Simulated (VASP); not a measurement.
# How long does r²SCAN take for Li2PtH6O6?

The system is a crystal of composition Li2PtH6O6. A run at the r²SCAN level (15 atoms, 4×4×5 k mesh) needed 4.0 min in VASP, with 1 MPI rank on an Intel Xeon 6975P-C (Granite Rapids). Every run below took under five minutes.

Cell: 15 atoms, space group P-31m, edges of 5.555, 5.555 and 4.524 Å, angles of 90°, 90° and 120°, 8.06 Å³ per atom. Single points with forces, stress and field gradients, run with VASP 6.6.1. Settings: plane waves to 520 eV with PAW (H, Li_sv, O, Pt); a 4×4×5 k mesh; no spin polarisation. Each one ran with 1 MPI rank on an Intel Xeon 6975P-C (Granite Rapids).
- PBE: 83 s; gap 2.55 eV, largest force 0.120 eV/Å
- r²SCAN: 4.0 min; gap 2.94 eV, largest force 0.399 eV/Å

On like hardware and at like settings, r²SCAN took about 2.9 times as long as PBE. From PBE to r²SCAN the gap goes from 2.55 to 2.94 eV. The time of r²SCAN includes a first step with PBE, which took 61 s.

Each step of the r²SCAN run was launched with `mpirun -np 1 vasp_std > vasp.out`.

Each time is the wall time of a single run on a shared host, where other jobs can slow it. Gaps are read on the k mesh, which can miss the band edges. The results hold for the settings shown, and need not be converged.
